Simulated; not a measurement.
# Timings for CH9N4Nb: PBE, PBE0 and more

CH9N4Nb has 15 atoms, and is taken here as neutral and with spin multiplicity 3, which need not be its ground state. A run at the PBE0-D4/def2-TZVP level (249 basis functions) finished in 41 s, on 2 threads of an AMD EPYC 7R13 (Zen 3).

Neighbour distances: Nb–N 1.75 to 1.99 Å, C–N 1.42 Å, N–H 1.02 Å, C–H 1.11 Å. Single points, run with an electronic-structure code. Settings: def2-TZVP (249 functions); unrestricted; no search from other starts; core potential. Each one ran with 2 threads of an AMD EPYC 7R13 (Zen 3).

| Method | Energy (hartree) | Wall time | Notes |
| --- | --- | --- | --- |
| PBE-D4 | −319.31309 | 24 s | started from an earlier run |
| r²SCAN-D4 | −319.48121 | 63 s | started from an earlier run |
| PBE0-D4 | −319.28171 | 41 s |  |

No ratio to PBE-D4 is drawn for r²SCAN-D4 or PBE0-D4, because of different settings or a start from an earlier run.

The PBE0-D4 run was launched with `dft run in.yaml --threads 2 --pin off --events-out ev --progress --plain --max-ram 32768MiB --backend cpu`.

Times are wall-clock times, each measured once on a shared host, where other jobs can slow it. The program was a development build of December 2026, and later builds may differ in speed. Results belong to these settings; their convergence is not shown here.
